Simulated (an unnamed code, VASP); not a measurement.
# What PBE and r²SCAN cost for K2PH3SeO8

The system is a periodic cell of composition K2PH3SeO8. A run at the r²SCAN level (30 atoms, 4×3×3 k mesh) needed 4.3 min in the unnamed code, on 1 thread of an Arm Neoverse V2. Every run below took under five minutes.

Cell: 30 atoms, space group Pc, edges of 7.396, 7.603 and 9.705 Å, angles of 90°, 128.9° and 90°, 14.16 Å³ per atom. Single points with forces, stress, populations and field gradients, computed with the unnamed code. Settings: a 4×3×3 k mesh; no spin polarisation. Each one ran with 1 thread of an Arm Neoverse V2.
- PBE (plane waves to 420 eV with PAW): 2.0 min; gap 4.09 eV, pressure −0.2 GPa, largest force 0.314 eV/Å
- r²SCAN (plane waves to 500 eV with PAW; also fields on a grid): 4.3 min; gap 4.70 eV, pressure −4.1 GPa, largest force 1.071 eV/Å

No cost ratio is given, since the runs differ in settings.

The cell is the same as above. Single point with forces, stress and field gradients, computed with VASP 6.6.1. Settings: plane waves to 580 eV with PAW (H, K_sv, O, P, Se); a 4×3×3 k mesh; no spin polarisation. r²SCAN result: gap 4.67 eV, pressure −4.0 GPa, largest force 0.952 eV/Å.

The forces show that the atoms are well away from equilibrium.

The r²SCAN (unnamed code) run was launched with `dft run input.yaml --threads 1 --pin off --max-ram 2560MiB --backend cpu --events-out ev --progress --plain --runs-dir out`.

Times are wall-clock times, each measured once on a shared host, where other jobs can slow it. The unnamed code was a development build of December 2026, and later builds may differ in speed. Gaps are read on the k mesh, which can miss the band edges. Results belong to these settings; their convergence is not shown here.
